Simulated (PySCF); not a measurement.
# C4H5N2 at 3 levels of theory: results, times and hardware

C4H5N2 (SMILES Cn1[c-]cnc1) has 11 atoms, and is taken here with a charge of −1 and with spin multiplicity 1. A run at the PBE0-D3(BJ)/ma-def2-TZVP level (240 basis functions) took 18 s in PySCF, on 1 thread of an Arm Neoverse N1.

Neighbour distances: C–N 1.31 to 1.43 Å, C–C 1.40 Å, C–H 1.09 to 1.11 Å. Single points, computed with PySCF 2.14.0 (with in-house routines). Settings: ma-def2-TZVP (240 functions); density fitting. Each one ran with 1 thread of an Arm Neoverse N1.

| Method | Energy (hartree) | HOMO–LUMO gap (eV) | Wall time |
| --- | --- | --- | --- |
| OPBE | −264.88104 | 1.48 | 40 s |
| PBE-D3(BJ) | −264.68216 | 1.78 | 40 s |
| PBE0-D3(BJ) | −264.69069 | 3.37 | 18 s |

At the same numerical settings on the same kind of machine, PBE0-D3(BJ) took about 0.44 times as long as PBE-D3(BJ). A ratio under one can come from fewer iterations or a quieter host. The highest filled level lies above zero in at least one run, where the extra charge is then held only by the finite basis.

Each time is the wall time of a single run on a host shared with other jobs, which makes it rough. The results hold for the settings shown, and need not be converged.
